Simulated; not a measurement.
# What PBEsol and HSE06 cost for In7Al9N16

The system is a periodic cell of composition In7Al9N16. A run at the HSE06 level (96 atoms, 1×1×1 k mesh) finished in 7.7 min, on 7 threads of an Arm Neoverse V2. Every run below took under ten minutes.

Cell: 96 atoms, space group P1, edges of 9.860, 11.444 and 10.606 Å, angles of 90°, 12.47 Å³ per atom. Single point with forces, populations and analysis of states, computed with an electronic-structure code. Settings: plane waves to 420 eV with PAW; a 1×1×1 k mesh; no spin polarisation. HSE06 took 7.7 min on 7 threads of an Arm Neoverse V2. Result: gap 2.65 eV, largest force 0.186 eV/Å.

Starting cell: 96 atoms, space group P1, edges of 9.900, 11.431 and 10.610 Å, angles of 90°, 12.51 Å³ per atom. Relaxation of the atoms and part of the cell, computed with an electronic-structure code. Further output: populations. Settings: plane waves to 420 eV with PAW; a 1×1×1 shifted k mesh; no spin polarisation; symmetry off. PBEsol took 2.2 min on 7 threads of an Arm Neoverse V2. Result: relaxed volume 12.47 Å³/atom, gap 2.40 eV.

Times are wall-clock times, each measured once on a shared host, where other jobs can slow it. The program was a development build of December 2026, and later builds may differ in speed. Gaps are read on the k mesh, which can miss the band edges. The results hold for the settings shown, and need not be converged.
